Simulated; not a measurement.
# BHSeClF: results and run times by method

BHSeClF has 5 atoms, and is taken here with a charge of +1 and with spin multiplicity 2. A run at the CCSD(T)/def2-QZVPP level (303 basis functions) took 23 s, on one NVIDIA H100 GPU and 2 threads of an AMD EPYC 7R13 (Zen 3). Every run below took under a minute.

Neighbour distances: B–Se 1.94 Å, B–Cl 1.75 Å, B–F 1.32 Å, Se–H 1.47 Å. Single points, computed with an electronic-structure code. Settings: unrestricted.

| Method | Basis | Energy (hartree) | Correlation energy (hartree) | Wall time | Hardware | Notes |
| --- | --- | --- | --- | --- | --- | --- |
| PBE-D4 | def2-TZVPP (166 functions) | −2986.19533 | – | 5.5 s | 2 threads, AMD EPYC 7R13 (Zen 3) |  |
| r²SCAN-D4 | def2-TZVPP (166 functions) | −2986.77370 | – | 9.5 s | 2 threads, AMD EPYC 7R13 (Zen 3) |  |
| B3LYP-D4 | def2-TZVPP (166 functions) | −2986.92692 | – | 6.0 s | 2 threads, AMD EPYC 7R13 (Zen 3) |  |
| PBE0-D4 | def2-TZVPP (166 functions) | −2986.30726 | – | 5.5 s | 2 threads, AMD EPYC 7R13 (Zen 3) |  |
| ωB97M-V | def2-TZVPP (166 functions) | −2986.67800 | – | 14 s | 2 threads, AMD EPYC 7R13 (Zen 3) |  |
| B2PLYP | def2-TZVPP (166 functions) | −2986.28397 | – | 7.0 s | 2 threads, AMD EPYC 7R13 (Zen 3) | 16 frozen orbitals |
| CCSD(T) | def2-TZVPP (166 functions) | −2984.73024 | −0.82680 | 23 s | 1 × NVIDIA H100 + 2 threads, AMD EPYC 7R13 (Zen 3) | 16 frozen orbitals |
| CCSD(T) | def2-QZVPP (303 functions) | −2985.12538 | −1.15635 | 23 s | 1 × NVIDIA H100 + 2 threads, AMD EPYC 7R13 (Zen 3) | 16 frozen orbitals |

No ratio to PBE-D4/def2-TZVPP is drawn for the higher levels, because of different hardware or settings or searches for a lower state.

The CCSD(T)/def2-QZVPP run was launched with `dft run in.yaml --threads 2 --pin off --events-out ev --progress --plain --max-ram 32768MiB --backend cuda --devices 0, --max-vram 18GiB`.

Each time is the wall time of a single run on a host shared with other jobs, which makes it rough. Other jobs may have used the GPU too. The program was a development build of December 2026, and later builds may differ in speed. Unless noted, its times include a search for a lower state from other starts. Results belong to these settings; their convergence is not shown here.
